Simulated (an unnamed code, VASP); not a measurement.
How long does r²SCAN take for Ba2Zr3O8?

The system is a slab of composition Ba2Zr3O8. A relaxation of the atoms at the r²SCAN level (13 atoms, 6×6×1 k mesh) finished in 89 s in the unnamed code, on 4 threads of an Intel Xeon Platinum 8259CL (Cascade Lake).

Starting cell: 13 atoms, edges of 4.205, 4.205 and 22.410 Å, angles of 90°. Relaxation of the atoms, computed with the unnamed code. Further output: fields on a grid. Settings: plane waves to 500 eV with PAW (an earlier set); a 6×6×1 k mesh; no spin polarisation. r²SCAN took 89 s on 4 threads of an Intel Xeon Platinum 8259CL (Cascade Lake). Result: gap 3.18 eV.

Another structure of this composition, at the start: 13 atoms, edges of 4.227, 4.227 and 22.454 Å, angles of 90°. Relaxation of the atoms, computed with VASP 6.6.1. Settings: plane waves to 520 eV with PAW (Ba_sv, O, Zr_sv); a 6×6×1 k mesh; no spin polarisation; PBE. Result: gap 2.58 eV.

The r²SCAN run was launched with:
    dft run input.yaml --threads 4 --pin off --max-ram 10240MiB --backend cpu --events-out ev --progress --plain --runs-dir out

Times are wall-clock times, each measured once on a host shared with other jobs, which makes it rough. The times of the unnamed code are those of a development build of December 2026. Gaps lie between the cell's highest filled and lowest empty level on the k mesh. The results hold for the settings shown, and need not be converged.
